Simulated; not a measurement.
# What PBE and CCSD cost for WNH2

WNH2 has 4 atoms, and is taken here with a charge of +1 and with spin multiplicity 1. A run at the CCSD/def2-SVP level (56 basis functions) needed 0.93 s, on 1 thread of an Arm Neoverse V1. Every run below took under five minutes.

Neighbour distances: W–N 1.84 Å, N–H 1.02 Å. Single points, run with an electronic-structure code. Settings: def2-SVP (56 functions); core potential. Each one ran with 1 thread of an Arm Neoverse V1.

| Method | Energy (hartree) | Correlation energy (hartree) | Wall time | Notes |
| --- | --- | --- | --- | --- |
| PBE | −122.57723 | – | 27 s | unrestricted |
| r²SCAN | −122.61356 | – | 47 s | unrestricted; also forces |
| HF | −121.63703 | – | 6.5 s | unrestricted |
| B3LYP | −122.63054 | – | 16 s | unrestricted |
| PBE0 | −122.53097 | – | 22 s | unrestricted; also forces |
| ωB97X-V | −122.53722 | – | 1.9 min | unrestricted |
| B2PLYP | −122.34469 | – | 32 s | 5 frozen orbitals; unrestricted |
| RPA@PBE | −122.06226 | −0.45677 | 38 s | 5 frozen orbitals; unrestricted |
| CCSD | −121.84698 | −0.29144 | 0.93 s | 5 frozen orbitals; no search from other starts |

No ratio to PBE is drawn for the higher levels, because of different settings or searches for a lower state. ⟨S²⟩ of the unrestricted determinant reaches 2.00, against 0.00 for a pure spin state. The T1 diagnostic reaches 0.077, so coupled cluster is less dependable here than usual.

The CCSD run was launched with `dft run in.yaml --threads 1 --pin off --events-out ev --progress --plain --max-ram 2393MiB`.

Each time is the wall time of a single run on a shared host, where other jobs can slow it. The times of the program are those of a development build of December 2026. Unless noted, its times include a search for a lower state from other starts. Results belong to these settings; their convergence is not shown here.
